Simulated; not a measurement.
# The cost of calculations on Al4N3

The system is a crystal of composition Al4N3. A run at the r²SCAN level (7 atoms, 12×12×4 k mesh) finished in 30 s, on 1 thread of an Intel Xeon at 2.7 GHz. Every run below took under a minute.

Cell: 7 atoms, space group P3m1, edges of 3.113, 3.113 and 9.809 Å, angles of 90°, 90° and 120°, 11.76 Å³ per atom. Single points with forces and stress, computed with an electronic-structure code. Settings: no spin polarisation. Hardware for each run: 1 thread of an Intel Xeon at 2.7 GHz.

| Method | Basis | k mesh | Gap (eV) | Pressure (GPa) | Largest force (eV/Å) | Wall time |
| --- | --- | --- | --- | --- | --- | --- |
| PBE | PAW, 420 eV | 12×12×2 | none | 0.0 | 0.016 | 5.2 s |
| r²SCAN | PAW, 500 eV | 12×12×4 | none | −4.0 | 0.114 | 30 s |

No cost ratio is given, since the runs differ in settings.

The r²SCAN run was launched with `dft run input.yaml --threads 1 --pin off --max-ram 2560MiB --backend cpu --events-out ev --progress --plain --runs-dir out`.

Times are wall-clock times, each measured once on a host shared with other jobs, which makes it rough. The times of the program are those of a development build of December 2026. The results hold for the settings shown, and need not be converged.
